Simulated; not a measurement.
# How long does r²SCAN take for LaSe2?

The system is a crystal of composition LaSe2. A run at the r²SCAN level (3 atoms, 8×8×8 k mesh) needed 7.5 s, on 2 threads of an Arm Neoverse V1. Every run below took under ten seconds.

Cell: 3 atoms, space group Fm-3m, edges of 5.051 Å, angles of 60°, 30.37 Å³ per atom. Single points with forces, stress and populations, run with an electronic-structure code. Settings: an 8×8×8 k mesh; no spin polarisation. Each run used 2 threads of an Arm Neoverse V1.

| Method | Basis | Gap (eV) | Pressure (GPa) | Wall time | Notes |
| --- | --- | --- | --- | --- | --- |
| LDA | PAW, 420 eV | none | −4.0 | 2.9 s |  |
| PBEsol | PAW, 420 eV | none | −2.6 | 3.4 s |  |
| r²SCAN | PAW, 500 eV | none | −0.2 | 7.5 s | also fields on a grid |

No ratio to LDA is drawn for r²SCAN, since the runs differ in settings.

The r²SCAN run was launched with `dft run input.yaml --threads 2 --pin off --max-ram 2662MiB --backend cpu --events-out ev --progress --plain --runs-dir out`.

Times are wall-clock times, each measured once on a shared host, where other jobs can slow it. The times of the program are those of a development build of December 2026. The results hold for the settings shown, and need not be converged.
